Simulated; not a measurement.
Ge2SiH at 12 levels of theory: results, times and hardware

Ge2SiH has 4 atoms, and is taken here with a charge of +1 and with spin multiplicity 5, which need not be its ground state. A run at the CCSDT(Q)/cc-pVDZ level (77 basis functions) finished in 2.4 min, on 1 thread of an Arm Neoverse V1.

Neighbour distances: Ge–Si 2.32 to 2.34 Å, Ge–H 1.79 Å, Si–H 1.73 Å. Single points, computed with an electronic-structure code. Settings: cc-pVDZ (77 functions). Each one ran with 1 thread of an Arm Neoverse V1.

Method    Energy (hartree)  Correlation energy (hartree)  Wall time  Notes
BLYP      −4443.76571       –                             4.2 s      unrestricted
PBE       −4442.87055       –                             4.2 s      unrestricted
r²SCAN    −4443.58420       –                             12 s       unrestricted; also forces
HF        −4439.81636       –                             11 s       unrestricted
B3LYP     −4443.74156       –                             6.5 s      unrestricted
BHLYP     −4443.58602       –                             7.5 s      unrestricted
ωB97M-V   −4443.37624       –                             40 s       unrestricted; also forces
B2PLYP    −4442.67070       –                             9.5 s      33 frozen orbitals; unrestricted
MP2       −4440.01086       −0.20350                      13 s       33 frozen orbitals; restricted open-shell
RPA@PBE   −4440.16520       −0.39652                      7.0 s      33 frozen orbitals; unrestricted
CCSD(T)   −4440.06525       −0.24889                      34 s       33 frozen orbitals; unrestricted; also forces
CCSDT(Q)  −4440.06936       −0.25300                      2.4 min    33 frozen orbitals; unrestricted

No ratio to PBE is drawn for the higher levels, because of different settings or searches for a lower state. CCSDT(Q) lies 4.11 millihartree below CCSD(T). The T1 diagnostic reaches 0.048, so coupled cluster is less dependable here than usual.

The CCSDT(Q) run was launched with:
    dft run in.yaml --threads 1 --pin off --events-out ev --progress --plain --max-ram 2393MiB

Times are wall-clock times, each measured once on a shared host, where other jobs can slow it. The program was a development build of December 2026, and later builds may differ in speed. Unless noted, its times include a search for a lower state from other starts. The results hold for the settings shown, and need not be converged.
